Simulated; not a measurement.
# How long does r²SCAN take for Mg2Rh?

The system is a crystal of composition Mg2Rh. A relaxation of cell and atoms at the r²SCAN level (6 atoms, 10×10×10 k mesh) needed 59 s, on 1 thread of an Arm Neoverse V2. Every run below took under a minute.

Starting cell: 6 atoms, space group Fd-3m, edges of 5.249 Å, angles of 60°, 17.04 Å³ per atom. Relaxations of cell and atoms, run with an electronic-structure code. Settings: a 10×10×10 k mesh; no spin polarisation.

| Method | Basis | Relaxed volume (Å³/atom) | Gap (eV) | Wall time | Hardware | Notes |
| --- | --- | --- | --- | --- | --- | --- |
| PBE | PAW, 420 eV | 17.38 | none | 27 s | 1 thread, AMD EPYC 9B14 (Zen 4) | also fields on a grid |
| r²SCAN | PAW, 500 eV | 16.96 | none | 59 s | 1 thread, Arm Neoverse V2 |  |

No cost ratio is given, since the runs differ in hardware and settings.

The r²SCAN run was launched with `dft run input.yaml --threads 1 --pin off --max-ram 3072MiB --backend cpu --events-out ev --progress --plain --runs-dir out`.

Each time is the wall time of a single run on a shared host, where other jobs can slow it. The program was a development build of December 2026, and later builds may differ in speed. Results belong to these settings; their convergence is not shown here.
